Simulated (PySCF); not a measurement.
# C6H5F3O at 2 levels of theory: results, times and hardware

C6H5F3O (SMILES O=CC1(F)CC=C1C(F)F) has 15 atoms, and is taken here as neutral and with spin multiplicity 1. An NMR calculation at the PBE0/pcSseg-1 level (195 basis functions) finished in 27 s in PySCF, on 1 thread of an Intel Xeon Platinum 8488C (Sapphire Rapids). Every run below took under a minute.

Neighbour distances: C–F 1.36 to 1.37 Å, C–O 1.20 Å, C–C 1.33 to 1.56 Å, C–H 1.07 to 1.10 Å. NMR calculation, run with PySCF 2.14.0 (with in-house routines). Settings: pcSseg-1 (195 functions); density fitting. PBE0 took 27 s on 1 thread of an Intel Xeon Platinum 8488C (Sapphire Rapids). Result: mean C shielding 58.5 ppm, mean H shielding 25.75 ppm, HOMO–LUMO gap 6.33 eV.

Another geometry was used too. Neighbour distances: C–F 1.35 to 1.36 Å, C–O 1.20 Å, C–C 1.34 to 1.55 Å, C–H 1.08 to 1.11 Å. Single point, run with PySCF 2.14.0 (with in-house routines). Settings: cc-pVDZ (165 functions); density fitting; continuum solvent, acetone. OLYP took 13 s on 1 thread of an Intel Xeon Platinum 8488C (Sapphire Rapids). Result: energy −606.18992 hartree, HOMO–LUMO gap 3.78 eV, dipole 2.74 D.

Each time is the wall time of a single run on a host shared with other jobs, which makes it rough. Results belong to these settings; their convergence is not shown here.
